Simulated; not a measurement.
The cost of calculations on C3H3Cl

C3H3Cl (SMILES ClC1C=C1) has 7 atoms, and is taken here as neutral and with spin multiplicity 1. A run at the CCSD(T)/def2-TZVPP level (177 basis functions) finished in 34 s, on 2 threads of an Arm Neoverse V1.

Neighbour distances: C–Cl 1.80 Å, C–C 1.30 to 1.46 Å, C–H 1.08 to 1.09 Å. Single points, run with an electronic-structure code. Each one ran with 2 threads of an Arm Neoverse V1.

Method     Basis                       Energy (hartree)  Correlation energy (hartree)  HOMO–LUMO gap (eV)  Wall time  Notes
PBE-D4     def2-TZVPP (177 functions)  −575.95153        –                             –                   1.6 s
revPBE-D4  def2-TZVPP (177 functions)  −576.19062        –                             4.92                1.6 s
B97M-V     def2-TZVPP (177 functions)  −576.17152        –                             5.63                7.5 s
r²SCAN-D4  def2-TZVPP (177 functions)  −576.18493        –                             –                   3.4 s
B3LYP-D4   def2-TZVPP (177 functions)  −576.31029        –                             –                   2.5 s
PBE0-D4    def2-TZVPP (177 functions)  −575.99727        –                             7.30                2.4 s
ωB97M-V    def2-TZVPP (177 functions)  −576.21275        –                             –                   7.5 s
B2PLYP     def2-TZVPP (177 functions)  −576.04856        –                             –                   4.0 s      8 frozen orbitals
MP2        def2-QZVPP (331 functions)  −575.53913        −0.71411                      –                   13 s       8 frozen orbitals
RPA@PBE    def2-TZVPP (177 functions)  −575.84207        −1.07231                      –                   3.5 s      8 frozen orbitals
CCSD(T)    def2-TZVPP (177 functions)  −575.53509        −0.72794                      –                   34 s       8 frozen orbitals

With matching settings and hardware, B2PLYP/def2-TZVPP took about 2.5 times as long as revPBE-D4/def2-TZVPP, RPA@PBE/def2-TZVPP about 2.2 times and CCSD(T)/def2-TZVPP about 21 times. No ratio to revPBE-D4/def2-TZVPP is drawn for some of the others, because of different settings or possibly different loads on the hosts.

The CCSD(T)/def2-TZVPP run was launched with:
    dft run in.yaml --threads 2 --pin off --events-out ev --progress --plain --max-ram 4352MiB

Each time is the wall time of a single run on a shared host, where other jobs can slow it. The program was a development build of December 2026, and later builds may differ in speed. Unless noted, its times include a search for a lower state from other starts. Results belong to these settings; their convergence is not shown here.
